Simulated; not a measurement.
# Si3H3ClF: results and run times by method

Si3H3ClF (SMILES F[Si+]=[Si]([SiH3])Cl) has 8 atoms, and is taken here with a charge of +1 and with spin multiplicity 1. A run at the CCSD(T)/def2-SVP level (101 basis functions) finished in 3.9 s, on 2 threads of an Intel Xeon 6975P-C (Granite Rapids). Every run below took under ten seconds.

Neighbour distances: Si–Cl 2.08 Å, Si–Si 2.39 to 2.55 Å, Si–F 1.61 Å, Si–H 1.48 to 1.49 Å. Single points, run with an electronic-structure code. Hardware for each run: 2 threads of an Intel Xeon 6975P-C (Granite Rapids).

| Method | Basis | Energy (hartree) | Correlation energy (hartree) | Wall time | Notes |
| --- | --- | --- | --- | --- | --- |
| MP2 | def2-TZVPP (241 functions) | −1428.09344 | −0.74816 | 4.5 s | 21 frozen orbitals |
| CCSD(T) | def2-SVP (101 functions) | −1427.38875 | −0.64517 | 3.9 s | 21 frozen orbitals |

No cost ratio is given, since the runs differ in settings.

Another geometry was used too. Neighbour distances: Si–Cl 2.03 Å, Si–Si 2.35 to 2.44 Å, Si–F 1.62 Å, Si–H 1.47 Å. Single point, computed with an electronic-structure code. Settings: def2-SVP (101 functions); no search from other starts. r²SCAN-D4 took 0.88 s on 2 threads of an Intel Xeon 6975P-C (Granite Rapids). Result: energy −1429.41068 hartree, HOMO–LUMO gap 1.47 eV.

The CCSD(T)/def2-SVP run was launched with `dft run input.yaml --threads 2 --pin off --max-ram 4350MiB --events-out events.jsonl --progress --plain --runs-dir runs`.

Times are wall-clock times, each measured once on a shared host, where other jobs can slow it. The program was a development build of December 2026, and later builds may differ in speed. Unless noted, its times include a search for a lower state from other starts. Results belong to these settings; their convergence is not shown here.
